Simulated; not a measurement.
# Timings for B2HF: PBE, CCSD(T) and more

B2HF has 4 atoms, and is taken here as neutral and with spin multiplicity 3, which need not be its ground state. A run at the CCSD(T)/def2-QZVPP level (201 basis functions) needed 16 s, on 4 threads of an Arm Neoverse V2.

Neighbour distances: B–F 1.28 Å, B–B 1.52 Å, B–H 1.17 Å. Single points, computed with an electronic-structure code.

| Method | Basis | Energy (hartree) | Correlation energy (hartree) | Wall time | Hardware | Notes |
| --- | --- | --- | --- | --- | --- | --- |
| BLYP | cc-pVDZ (47 functions) | −150.04159 | – | 3.1 s | 1 thread, Intel Xeon at 2.5 GHz | unrestricted |
| PBE | cc-pVDZ (47 functions) | −149.89481 | – | 3.9 s | 1 thread, Intel Xeon at 2.5 GHz | unrestricted |
| r²SCAN | cc-pVDZ (47 functions) | −150.00079 | – | 4.9 s | 1 thread, Intel Xeon at 2.5 GHz | unrestricted |
| HF | cc-pVDZ (47 functions) | −149.34495 | – | 1.4 s | 1 thread, Intel Xeon at 2.5 GHz | unrestricted |
| B3LYP | cc-pVDZ (47 functions) | −150.08080 | – | 3.7 s | 1 thread, Intel Xeon at 2.5 GHz | unrestricted |
| PBE0 | cc-pVDZ (47 functions) | −149.90712 | – | 3.6 s | 1 thread, Intel Xeon at 2.5 GHz | unrestricted |
| ωB97M-V | cc-pVDZ (47 functions) | −150.02271 | – | 9.5 s | 1 thread, Intel Xeon at 2.5 GHz | unrestricted |
| B2PLYP | cc-pVDZ (47 functions) | −149.93882 | – | 4.2 s | 1 thread, Intel Xeon at 2.5 GHz | 3 frozen orbitals; unrestricted |
| MP2 | cc-pVDZ (47 functions) | −149.66113 | −0.31618 | 3.1 s | 1 thread, Intel Xeon at 2.5 GHz | no frozen orbitals; unrestricted |
| RPA@PBE | cc-pVDZ (47 functions) | −149.83686 | −0.51513 | 3.6 s | 1 thread, Intel Xeon at 2.5 GHz | 3 frozen orbitals; unrestricted |
| MRCISD+Q(10,10) | cc-pVDZ (47 functions) | −149.68523 | – | 3.6 min | 1 thread, Intel Xeon at 2.5 GHz | frozen core; restricted open-shell |
| CCSD(T) | cc-pVDZ (47 functions) | −149.68648 | −0.34153 | 6.0 s | 1 thread, Intel Xeon at 2.5 GHz | 3 frozen orbitals; unrestricted |
| CCSD(T) | def2-TZVPP (107 functions) | −149.83629 | −0.43164 | 11 s | 1 × NVIDIA H100 + 2 threads, AMD EPYC 7R13 (Zen 3) | 3 frozen orbitals; unrestricted |
| CCSD(T) | def2-QZVPP (201 functions) | −149.87576 | −0.46425 | 16 s | 4 threads, Arm Neoverse V2 | 3 frozen orbitals; unrestricted |
| CCSDT(Q) | cc-pVDZ (47 functions) | −149.68814 | −0.34319 | 2.6 min | 1 thread, Intel Xeon at 2.5 GHz | 3 frozen orbitals; unrestricted |

No ratio to PBE/cc-pVDZ is drawn for the higher levels, because of different hardware or settings or searches for a lower state. CCSDT(Q)/cc-pVDZ lies 1.66 millihartree below CCSD(T)/cc-pVDZ. A busy host probably lengthened several of these runs.

The CCSD(T)/def2-QZVPP run was launched with `dft run in.yaml --threads 4 --pin off --events-out ev --progress --plain --max-ram 9574MiB`.

Times are wall-clock times, each measured once on a shared host, where other jobs can slow it. Other jobs may have used the GPU too. The program was a development build of December 2026, and later builds may differ in speed. Unless noted, its times include a search for a lower state from other starts. Results belong to these settings; their convergence is not shown here.
